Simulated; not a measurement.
# ScHg2Cd at 2 levels of theory: results, times and hardware

The system is a crystal of composition ScHg2Cd. A relaxation of cell and atoms at the r²SCAN level (4 atoms, 12×12×12 k mesh) took 92 s, on 1 thread of an Arm Neoverse V2.

Starting cell: 4 atoms, space group Fm-3m, edges of 4.916 Å, angles of 60°, 21.00 Å³ per atom. Relaxations of cell and atoms, computed with an electronic-structure code. Settings: a 12×12×12 k mesh; no spin polarisation.

| Method | Basis | Relaxed volume (Å³/atom) | Gap (eV) | Wall time | Hardware |
| --- | --- | --- | --- | --- | --- |
| PBE | PAW, 420 eV | 21.61 | none | 1.7 min | 1 thread, Arm Neoverse N1 |
| r²SCAN | PAW, 500 eV | 20.91 | none | 92 s | 1 thread, Arm Neoverse V2 |

No cost ratio is given, since the runs differ in hardware and settings.

The r²SCAN run was launched with `dft run input.yaml --threads 1 --pin off --max-ram 2560MiB --backend cpu --events-out ev --progress --plain --runs-dir out`.

Each time is the wall time of a single run on a shared host, where other jobs can slow it. The program was a development build of December 2026, and later builds may differ in speed. The results hold for the settings shown, and need not be converged.
